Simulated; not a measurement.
The cost of calculations on H4Se

H4Se (SMILES [H][H].[SeH2]) has 5 atoms, and is taken here as neutral and with spin multiplicity 1. A run at the CCSD(T)/def2-TZVPPD level (125 basis functions) needed 9.0 s, on 2 threads of an Arm Neoverse V1. Every run below took under ten seconds.

Neighbour distances: Se–H 1.47 Å, H–H 0.75 Å. No bond of normal length joins H2 and H2Se, which come within 3.29 Å. Single points, run with an electronic-structure code. Hardware for each run: 2 threads of an Arm Neoverse V1.

Method     Basis                        Energy (hartree)  Correlation energy (hartree)  HOMO–LUMO gap (eV)  Wall time  Notes
PBE-D4     def2-TZVPPD (125 functions)  −2403.55274       –                             –                   0.90 s
revPBE-D4  def2-TZVPPD (125 functions)  −2403.73371       –                             –                   1.1 s
B97M-V     def2-TZVPPD (125 functions)  −2403.48528       –                             –                   5.0 s
r²SCAN-D4  def2-TZVPPD (125 functions)  −2403.90840       –                             –                   2.0 s
HF         STO-3G (22 functions)        −2375.80805       –                             –                   0.10 s
HSE06-D4   def2-TZVPPD (125 functions)  −2403.63571       –                             –                   1.4 s
PBE0-D4    def2-TZVPPD (125 functions)  −2403.63361       –                             7.01                1.1 s
ωB97M-V    def2-TZVPPD (125 functions)  −2403.76792       –                             –                   4.0 s
B2PLYP     def2-TZVPPD (125 functions)  −2403.53936       –                             –                   2.1 s      9 frozen orbitals
MP2        def2-QZVPPD (230 functions)  −2402.81072       −0.62559                      –                   5.5 s      9 frozen orbitals
CCSD(T)    def2-TZVPPD (125 functions)  −2402.49030       −0.35298                      –                   9.0 s      9 frozen orbitals

With matching settings and hardware, ωB97M-V/def2-TZVPPD took about 3.8 times as long as revPBE-D4/def2-TZVPPD, B2PLYP/def2-TZVPPD about 2.0 times and CCSD(T)/def2-TZVPPD about 8.6 times. No ratio to revPBE-D4/def2-TZVPPD is drawn for MP2/def2-QZVPPD, since the runs differ in settings.

The CCSD(T)/def2-TZVPPD run was launched with:
    dft run in.yaml --threads 2 --pin off --events-out ev --progress --plain --max-ram 5222MiB

Times are wall-clock times, each measured once on a host shared with other jobs, which makes it rough. The times of the program are those of a development build of December 2026. Unless noted, its times include a search for a lower state from other starts. Results belong to these settings; their convergence is not shown here.
